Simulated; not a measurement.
# Timings for Cu3N3H6: PBE, PBE0 and more

Cu3N3H6 has 12 atoms, and is taken here as neutral and with spin multiplicity 3, which need not be its ground state. A run at the PBE0-D4/def2-TZVP level (264 basis functions) finished in 2.5 min, on 4 threads of an Arm Neoverse V1.

Neighbour distances: Cu–Cu 2.55 Å, Cu–N 1.92 Å, N–H 1.02 Å. Single points, run with an electronic-structure code. Settings: def2-TZVP (264 functions); unrestricted; no search from other starts. Each run used 4 threads of an Arm Neoverse V1.

| Method | Energy (hartree) | Wall time | Notes |
| --- | --- | --- | --- |
| PBE-D4 | −5088.68010 | 34 s | started from an earlier run |
| r²SCAN-D4 | −5089.46756 | 91 s | started from an earlier run |
| PBE0-D4 | −5088.64228 | 2.5 min |  |

No ratio to PBE-D4 is drawn for r²SCAN-D4 or PBE0-D4, because of different settings or a start from an earlier run.

The PBE0-D4 run was launched with `dft run in.yaml --threads 4 --pin off --events-out ev --progress --plain --max-ram 4787MiB`.

Each time is the wall time of a single run on a host shared with other jobs, which makes it rough. The program was a development build of December 2026, and later builds may differ in speed. Results belong to these settings; their convergence is not shown here.
